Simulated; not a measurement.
# How long does PBE0 take for TcHO3?

TcHO3 has 5 atoms, and is taken here as neutral and with spin multiplicity 3, which need not be its ground state. A run at the PBE0-D4/def2-TZVP level (139 basis functions) finished in 5.5 s, on 4 threads of an Arm Neoverse V1.

Neighbour distances: Tc–O 1.69 Å, Tc–H 1.67 Å. Single points, run with an electronic-structure code. Settings: def2-TZVP (139 functions); unrestricted; no search from other starts; core potential. Each run used 4 threads of an Arm Neoverse V1.
- PBE-D4 (started from an earlier run): 3.9 s; energy −306.96822 hartree
- r²SCAN-D4 (started from an earlier run): 9.5 s; energy −307.07931 hartree
- PBE0-D4: 5.5 s; energy −306.86186 hartree

No ratio to PBE-D4 is drawn for r²SCAN-D4 or PBE0-D4, because of different settings or a start from an earlier run.

The PBE0-D4 run was launched with `dft run in.yaml --threads 4 --pin off --events-out ev --progress --plain --max-ram 3916MiB`.

Times are wall-clock times, each measured once on a host shared with other jobs, which makes it rough. The program was a development build of December 2026, and later builds may differ in speed. The results hold for the settings shown, and need not be converged.
